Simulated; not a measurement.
# How long does r²SCAN take for B2SiH4?

B2SiH4 has 7 atoms, and is taken here as neutral and with spin multiplicity 1. A run at the r²SCAN-D4/def2-SVP level (66 basis functions) took 0.84 s, on 2 threads of an Arm Neoverse V1. Every run below took under ten seconds.

Neighbour distances: B–Si 1.95 Å, B–B 1.68 Å, B–H 1.18 to 1.21 Å. Single points, run with an electronic-structure code. Each one ran with 2 threads of an Arm Neoverse V1.

| Method | Basis | Energy (hartree) | Wall time | Notes |
| --- | --- | --- | --- | --- |
| r²SCAN-D4 | def2-SVP (66 functions) | −341.25184 | 0.84 s | no search from other starts |
| HF | STO-3G (23 functions) | −336.53553 | 0.08 s |  |

No ratio is drawn from the two times, since the runs differ in settings.

The r²SCAN-D4/def2-SVP run was launched with `dft run input.yaml --threads 2 --pin off --max-ram 4350MiB --events-out events.jsonl --progress --plain --runs-dir runs`.

Times are wall-clock times, each measured once on a host shared with other jobs, which makes it rough. The program was a development build of December 2026, and later builds may differ in speed. Unless noted, its times include a search for a lower state from other starts. Results belong to these settings; their convergence is not shown here.
